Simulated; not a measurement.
# WF2 at 11 levels of theory: results, times and hardware

WF2 has 3 atoms, and is taken here as neutral and with spin multiplicity 7, which need not be its ground state. A run at the CCSDT(Q)/def2-SVP level (60 basis functions) needed 41 s, on one NVIDIA H100 GPU and 2 threads of an AMD EPYC 7R13 (Zen 3).

Neighbour distances: W–F 2.11 Å. Single points, run with an electronic-structure code. Settings: def2-SVP (60 functions); unrestricted; core potential.

| Method | Energy (hartree) | Correlation energy (hartree) | Wall time | Hardware | Notes |
| --- | --- | --- | --- | --- | --- |
| BLYP | −266.40115 | – | 7.0 s | 1 thread, AMD EPYC 7R13 (Zen 3) |  |
| PBE | −266.28232 | – | 7.0 s | 1 thread, AMD EPYC 7R13 (Zen 3) |  |
| r²SCAN | −266.38985 | – | 22 s | 1 thread, AMD EPYC 7R13 (Zen 3) | also forces |
| HF | −265.00838 | – | 2.4 s | 1 thread, AMD EPYC 7R13 (Zen 3) |  |
| B3LYP | −266.43410 | – | 3.9 s | 1 thread, AMD EPYC 7R13 (Zen 3) |  |
| PBE0 | −266.21648 | – | 4.0 s | 1 thread, AMD EPYC 7R13 (Zen 3) | also forces |
| ωB97M-V | −266.24220 | – | 16 s | 1 thread, AMD EPYC 7R13 (Zen 3) | also forces |
| B2PLYP | −266.03268 | – | 12 s | 1 thread, AMD EPYC 7R13 (Zen 3) | 6 frozen orbitals |
| RPA@PBE | −265.69594 | −0.79622 | 13 s | 1 thread, AMD EPYC 7R13 (Zen 3) | 6 frozen orbitals |
| CCSD(T) | −265.43238 | −0.42400 | 58 s | 1 thread, AMD EPYC 7R13 (Zen 3) | 6 frozen orbitals; also forces |
| CCSDT(Q) | −265.43694 | −0.42856 | 41 s | 1 × NVIDIA H100 + 2 threads, AMD EPYC 7R13 (Zen 3) | 6 frozen orbitals |

No ratio to PBE is drawn for the higher levels, because of different hardware or settings or searches for a lower state. CCSDT(Q) lies 4.56 millihartree below CCSD(T). The T1 diagnostic reaches 0.063, so coupled cluster is less dependable here than usual.

The CCSDT(Q) run was launched with `dft run in.yaml --threads 2 --pin off --events-out ev --progress --plain --max-ram 24576MiB --backend cuda --devices 0, --max-vram 18GiB`.

Each time is the wall time of a single run on a host shared with other jobs, which makes it rough. Other jobs may have used the GPU too. The program was a development build of December 2026, and later builds may differ in speed. Unless noted, its times include a search for a lower state from other starts. Results belong to these settings; their convergence is not shown here.
